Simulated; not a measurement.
# The cost of calculations on MgSc5

The system is a crystal of composition MgSc5. A relaxation of cell and atoms at the r²SCAN level (6 atoms, 8×12×12 k mesh) finished in 17 min, on 1 thread of a virtual AMD Turin (Zen 5).

Starting cell: 6 atoms, space group Amm2, edges of 5.314, 8.631 and 8.631 Å, angles of 21.9°, 90° and 90°, 24.63 Å³ per atom. Relaxations of cell and atoms, computed with an electronic-structure code. Settings: an 8×12×12 k mesh; no spin polarisation.

| Method | Basis | Relaxed volume (Å³/atom) | Gap (eV) | Wall time | Hardware | Notes |
| --- | --- | --- | --- | --- | --- | --- |
| PBE | PAW, 420 eV | 24.40 | none | 72 s | 4 threads, Intel Xeon 6975P-C (Granite Rapids) |  |
| r²SCAN | PAW, 500 eV | 24.62 | none | 17 min | 1 thread, virtual AMD Turin (Zen 5) | also fields on a grid |

No cost ratio is given, since the runs differ in hardware and settings.

The r²SCAN run was launched with `dft run input.yaml --threads 1 --pin off --max-ram 3072MiB --backend cpu --events-out ev --progress --plain --runs-dir out`.

Each time is the wall time of a single run on a shared host, where other jobs can slow it. The program was a development build of December 2026, and later builds may differ in speed. The results hold for the settings shown, and need not be converged.
